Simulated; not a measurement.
# SnH2O2Cl at 11 levels of theory: results, times and hardware

SnH2O2Cl has 6 atoms, and is taken here with a charge of +1 and with spin multiplicity 1. A run at the CCSD(T)/def2-SVP level (82 basis functions) needed 7.5 s, on 1 thread of an Arm Neoverse V2. Every run below took under a minute.

Neighbour distances: Sn–Cl 2.28 Å, Sn–O 1.93 to 1.94 Å, O–H 0.98 Å. Single points, computed with an electronic-structure code. Settings: def2-SVP (82 functions); core potential. Each run used 1 thread of an Arm Neoverse V2.

| Method | Energy (hartree) | Correlation energy (hartree) | Wall time | Notes |
| --- | --- | --- | --- | --- |
| BLYP | −825.55581 | – | 1.6 s |  |
| SVWN5 | −822.73917 | – | 0.93 s |  |
| r²SCAN | −825.60360 | – | 4.5 s |  |
| HF | −823.22272 | – | 0.95 s |  |
| B3LYP | −825.70651 | – | 2.5 s |  |
| PBE0-D4 | −825.32179 | – | 2.5 s |  |
| ωB97M-V | −825.50910 | – | 11 s |  |
| B2PLYP | −825.08140 | – | 4.2 s | 11 frozen orbitals |
| MP2 | −823.83698 | −0.61426 | 1.2 s | 11 frozen orbitals |
| RPA@PBE | −824.11125 | −0.95166 | 4.2 s | 11 frozen orbitals |
| CCSD(T) | −823.87448 | −0.65176 | 7.5 s | 11 frozen orbitals |

With matching settings and hardware, B2PLYP took about 2.6 times as long as BLYP, MP2 about 0.73 times and RPA@PBE about 2.6 times. A ratio under one can come from fewer iterations or a quieter host. No ratio to BLYP is drawn for CCSD(T), since the runs differ in settings. MP2 gives 94 % of the correlation energy of CCSD(T).

The CCSD(T) run was launched with `dft run input.yaml --threads 1 --pin off --max-ram 3480MiB --events-out events.jsonl --progress --plain --runs-dir runs`.

Each time is the wall time of a single run on a shared host, where other jobs can slow it. The times of the program are those of a development build of December 2026. Unless noted, its times include a search for a lower state from other starts. The results hold for the settings shown, and need not be converged.
